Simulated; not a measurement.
# W23CuS47: results and run times by method

The system is a supercell of composition W23CuS47. A run at the HSE06 level (71 atoms, 1×1×1 shifted k mesh) took 96 s, on one NVIDIA H100 GPU and 4 threads of an AMD EPYC 7R13 (Zen 3), building on an earlier run. Every run below took under five minutes.

Cell: 71 atoms, edges of 10.833, 10.833 and 12.165 Å, angles of 90°, 90° and 120°, 17.41 Å³ per atom. Single points with forces, computed with an electronic-structure code. Settings: spin-polarised; total moment held. Each run used one NVIDIA H100 GPU and 4 threads of an AMD EPYC 7R13 (Zen 3).

| Method | Basis | k mesh | Gap (eV) | Largest force (eV/Å) | Net moment (μB) | Wall time | Notes |
| --- | --- | --- | --- | --- | --- | --- | --- |
| PBE | PAW (an earlier set), 420 eV | 2×2×2 shifted | 0.14 | 0.224 | 1.00 | 23 s | started from an earlier run; also populations, field gradients and analysis of states |
| r²SCAN | PAW (an earlier set), 500 eV | 2×2×2 shifted | 0.24 | 0.430 | 1.00 | 29 s |  |
| HSE06 | PAW (an earlier set), 420 eV | 1×1×1 shifted | – | 0.587 | – | 96 s | started from an earlier run; also populations, field gradients and analysis of states |

No ratio to PBE is drawn for r²SCAN or HSE06, since the runs differ in settings. At one k point in this cell, the results of HSE06 may be off.

Each time is the wall time of a single run on a shared host, where other jobs can slow it. Other jobs may have used the GPU too. The times of the program are those of a development build of December 2026. With spin, its times can include a search for a lower state. Gaps lie between the cell's highest filled and lowest empty level on the k mesh. Some runs may not have reached the lowest state. The results hold for the settings shown, and need not be converged.
